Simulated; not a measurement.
# The cost of calculations on ZrF5

The system is a crystal of composition ZrF5. A run at the r²SCAN level (6 atoms, 8×8×8 k mesh) finished in 35 s, on 1 thread of an Arm Neoverse V2. Every run below took under five minutes.

Cell: 6 atoms, space group I4/m, edges of 5.448 Å, angles of 98.5°, 98.5° and 134.7°, 17.67 Å³ per atom. Single points with forces and stress, computed with an electronic-structure code. Settings: an 8×8×8 k mesh; no spin polarisation. Hardware for each run: 1 thread of an Arm Neoverse V2.
- PBE (plane waves to 420 eV with PAW; also bands on a path, DOS, Bader charges, populations and fields on a grid): 89 s; no gap, pressure 0.0 GPa, largest force 0.001 eV/Å
- r²SCAN (plane waves to 500 eV with PAW): 35 s; no gap, pressure −2.2 GPa, largest force 0.185 eV/Å

No cost ratio is given, since the runs differ in settings.

The r²SCAN run was launched with `dft run input.yaml --threads 1 --pin off --max-ram 2560MiB --backend cpu --events-out ev --progress --plain --runs-dir out`.

Times are wall-clock times, each measured once on a host shared with other jobs, which makes it rough. The program was a development build of December 2026, and later builds may differ in speed. Results belong to these settings; their convergence is not shown here.
